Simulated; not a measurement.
# The cost of calculations on C2H6AsN

C2H6AsN (SMILES C=N[AsH]C) has 10 atoms, and is taken here as neutral and with spin multiplicity 1. A run at the CCSD(T)/def2-TZVPP level (225 basis functions) took 1.9 min, on 4 threads of an Arm Neoverse V1. Every run below took under five minutes.

Neighbour distances include: As–N 1.87 Å, C–As 1.96 Å, C–N 1.26 Å, As–H 1.54 Å. Single points, computed with an electronic-structure code. Hardware for each run: 4 threads of an Arm Neoverse V1.

| Method | Basis | Energy (hartree) | Correlation energy (hartree) | HOMO–LUMO gap (eV) | Dipole (D) | Wall time | Notes |
| --- | --- | --- | --- | --- | --- | --- | --- |
| LDA | def2-TZVPP (225 functions) | −2365.97529 | – | 3.89 | – | 1.1 s |  |
| BLYP-D4 | def2-TZVPP (225 functions) | −2370.47773 | – | 4.03 | – | 1.7 s |  |
| B97M-V | def2-TZVPP (225 functions) | −2370.05080 | – | 4.64 | – | 7.5 s |  |
| r²SCAN-D4 | def2-TZVPP (225 functions) | −2370.38086 | – | 4.47 | 1.42 | 3.9 s | also forces |
| CAM-B3LYP-D4 | def2-TZVPP (225 functions) | −2370.52574 | – | 8.76 | – | 2.7 s |  |
| HSE06-D4 | def2-TZVPP (225 functions) | −2370.03290 | – | 5.50 | – | 2.6 s |  |
| PBE0-D4 | def2-TZVPP (225 functions) | −2370.03924 | – | 6.28 | – | 2.6 s |  |
| B2PLYP | def2-TZVPP (225 functions) | −2369.98019 | – | – | – | 4.4 s | 12 frozen orbitals |
| MP2 | def2-QZVPP (440 functions) | −2369.07974 | −1.13046 | – | – | 20 s | 12 frozen orbitals |
| RPA@PBE | def2-TZVPP (225 functions) | −2369.15369 | −1.31229 | – | – | 3.8 s | 12 frozen orbitals |
| CCSD(T) | def2-TZVPP (225 functions) | −2368.77733 | −0.87973 | – | – | 1.9 min | 12 frozen orbitals |

On like hardware and at like settings, B2PLYP/def2-TZVPP took about 4.0 times as long as LDA/def2-TZVPP, RPA@PBE/def2-TZVPP about 3.5 times and CCSD(T)/def2-TZVPP about 100 times. No ratio to LDA/def2-TZVPP is drawn for r²SCAN-D4/def2-TZVPP or MP2/def2-QZVPP, since the runs differ in settings.

The CCSD(T)/def2-TZVPP run was launched with `dft run in.yaml --threads 4 --pin off --events-out ev --progress --plain --max-ram 10444MiB`.

Times are wall-clock times, each measured once on a host shared with other jobs, which makes it rough. The times of the program are those of a development build of December 2026. Unless noted, its times include a search for a lower state from other starts. Results belong to these settings; their convergence is not shown here.
